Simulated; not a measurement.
# AsPH: results and run times by method

AsPH has 3 atoms, and is taken here as neutral and with spin multiplicity 2. A run at the CCSD(T)/def2-QZVPP level (189 basis functions) finished in 46 min, on 1 thread of an Arm Neoverse V1.

Neighbour distances: As–P 2.38 Å, As–H 1.53 Å. Single points, computed with an electronic-structure code.

| Method | Basis | Energy (hartree) | Correlation energy (hartree) | Wall time | Hardware | Notes |
| --- | --- | --- | --- | --- | --- | --- |
| BLYP | def2-QZVPP (189 functions) | −2577.90365 | – | 24 s | 1 thread, Arm Neoverse V1 | unrestricted |
| PBE | def2-QZVPP (189 functions) | −2577.35236 | – | 18 s | 1 thread, Arm Neoverse V1 | unrestricted |
| B97M-V | def2-QZVPP (189 functions) | −2577.33012 | – | 91 s | 1 thread, Arm Neoverse V1 | unrestricted |
| r²SCAN | def2-QZVPP (189 functions) | −2577.80285 | – | 50 s | 1 thread, Arm Neoverse V1 | unrestricted |
| HF | def2-QZVPP (189 functions) | −2575.56184 | – | 52 s | 1 thread, Arm Neoverse V1 | unrestricted |
| B3LYP | def2-QZVPP (189 functions) | −2577.90257 | – | 15 s | 1 thread, Arm Neoverse V1 | unrestricted |
| PBE0 | def2-QZVPP (189 functions) | −2577.43448 | – | 17 s | 1 thread, Arm Neoverse V1 | unrestricted |
| ωB97M-V | def2-QZVPP (189 functions) | −2577.68005 | – | 35 s | 1 thread, Arm Neoverse V1 | unrestricted |
| B2PLYP | def2-QZVPP (189 functions) | −2577.30090 | – | 67 s | 1 thread, Arm Neoverse V1 | 19 frozen orbitals; unrestricted |
| CCSD(T) | def2-TZVPP (104 functions) | −2575.78505 | −0.32037 | 8.0 s | 1 × NVIDIA H100 + 2 threads, AMD EPYC 7R13 (Zen 3) | 19 frozen orbitals; restricted open-shell |
| CCSD(T) | def2-QZVPP (189 functions) | −2575.85625 | −0.33671 | 46 min | 1 thread, Arm Neoverse V1 | 19 frozen orbitals; restricted open-shell |

No ratio to PBE/def2-QZVPP is drawn for the higher levels, because of different hardware or settings or searches for a lower state. ⟨S²⟩ of the unrestricted determinant reaches 1.60, against 0.75 for a pure spin state.

The CCSD(T)/def2-QZVPP run was launched with `dft run in.yaml --threads 1 --pin off --events-out ev --progress --plain --max-ram 2393MiB`.

Times are wall-clock times, each measured once on a host shared with other jobs, which makes it rough. Other jobs may have used the GPU too. The program was a development build of December 2026, and later builds may differ in speed. Unless noted, its times include a search for a lower state from other starts. Results belong to these settings; their convergence is not shown here.
